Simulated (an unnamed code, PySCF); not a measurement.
# What PBE cost for C2H8BPSi

C2H8BPSi (SMILES C=CBP[SiH3]) has 13 atoms, and is taken here as neutral and with spin multiplicity 1.

Neighbour distances include: Si–P 2.22 Å, B–P 1.85 Å, C–C 1.33 Å, B–C 1.54 Å. Single points, run with PySCF 2.14.0. Each one ran with 1 thread of an Intel Xeon at 2.7 GHz.

| Method | Basis | Energy (hartree) | Correlation energy (hartree) | HOMO–LUMO gap (eV) | Dipole (D) | Wall time | Notes |
| --- | --- | --- | --- | --- | --- | --- | --- |
| TPSS | def2-SVP (118 functions) | −736.49773 | – | 3.48 | 1.29 | 1.9 min | also forces |
| HF | def2-SVP (118 functions) | −734.45162 | – | 10.97 | 1.59 | 20 s | also forces |
| B3LYP | 6-31G* (99 functions) | −736.69863 | – | 4.84 | 1.45 | 67 s | Cartesian functions; also forces |
| PBE0 | def2-SVP (118 functions) | −736.02428 | – | 5.13 | 1.33 | 61 s | also forces |
| B2PLYP | cc-pVDZ (118 functions) | −736.29506 | – | – | – | 41 s | 13 frozen orbitals |
| CCSD(T) | cc-pVDZ (118 functions) | −735.39957 | −0.66791 | – | – | 87 s | 13 frozen orbitals |

At the same numerical settings on the same kind of machine, PBE0/def2-SVP took about 0.53 times as long as TPSS/def2-SVP. A ratio under one can come from fewer iterations or a quieter host. No ratio to TPSS/def2-SVP is drawn for B3LYP/6-31G*, B2PLYP/cc-pVDZ or CCSD(T)/cc-pVDZ, since the runs differ in settings.

The geometry is the same as above. Single point, run with the unnamed code. Settings: def2-QZVP (551 functions), RPA@PBE (13 frozen orbitals), on 4 threads of an Arm Neoverse N1. Result: energy −736.10263 hartree, correlation energy −1.36111 hartree.

Another geometry was used too. Neighbour distances include: Si–P 2.25 Å, B–P 1.89 Å, C–C 1.34 Å, B–C 1.55 Å. NMR calculations, run with PySCF 2.14.0 (with in-house routines). Settings: pcSseg-1 (139 functions); density fitting. Each run used 1 thread of an Arm Neoverse V2.

| Method | Mean C shielding (ppm) | Mean H shielding (ppm) | HOMO–LUMO gap (eV) | Wall time |
| --- | --- | --- | --- | --- |
| PBE | 31.1 | 25.67 | 3.11 | 14 s |
| B3LYP | 29.1 | 26.04 | 4.61 | 9.7 s |

With matching settings and hardware, B3LYP took about 0.67 times as long as PBE. A ratio under one can come from fewer iterations or a quieter host.

The RPA@PBE/def2-QZVP run was launched with `dft run input.yaml --threads 4 --pin off --max-ram 10800MiB --backend cpu --events-out ev --progress --plain --runs-dir out`.

Each time is the wall time of a single run on a shared host, where other jobs can slow it. Results belong to these settings; their convergence is not shown here.
